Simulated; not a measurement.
# How long does r²SCAN take for Ga2SiH3F?

Ga2SiH3F (SMILES [F][Ga+][SiH-][GaH2]) has 7 atoms, and is taken here as neutral and with spin multiplicity 1. A run at the r²SCAN-D4/def2-SVP level (111 basis functions) took 3.3 s, on 2 threads of an AMD EPYC 7R43 (Zen 3).

Neighbour distances: Ga–Si 2.42 to 2.81 Å, Ga–F 1.99 Å, Ga–H 1.61 Å, Si–H 1.54 Å. Single points, computed with an electronic-structure code. Hardware for each run: 2 threads of an AMD EPYC 7R43 (Zen 3).
- r²SCAN-D4 (def2-SVP, 111 functions; no search from other starts): 3.3 s; energy −4240.07987 hartree, HOMO–LUMO gap 1.47 eV
- HF (STO-3G, 53 functions): 3.9 s; energy −4186.99633 hartree

No cost ratio is given, since the runs differ in settings.

The r²SCAN-D4/def2-SVP run was launched with `dft run input.yaml --threads 2 --pin off --max-ram 4350MiB --events-out events.jsonl --progress --plain --runs-dir runs`.

Times are wall-clock times, each measured once on a host shared with other jobs, which makes it rough. The times of the program are those of a development build of December 2026. Unless noted, its times include a search for a lower state from other starts. The results hold for the settings shown, and need not be converged.
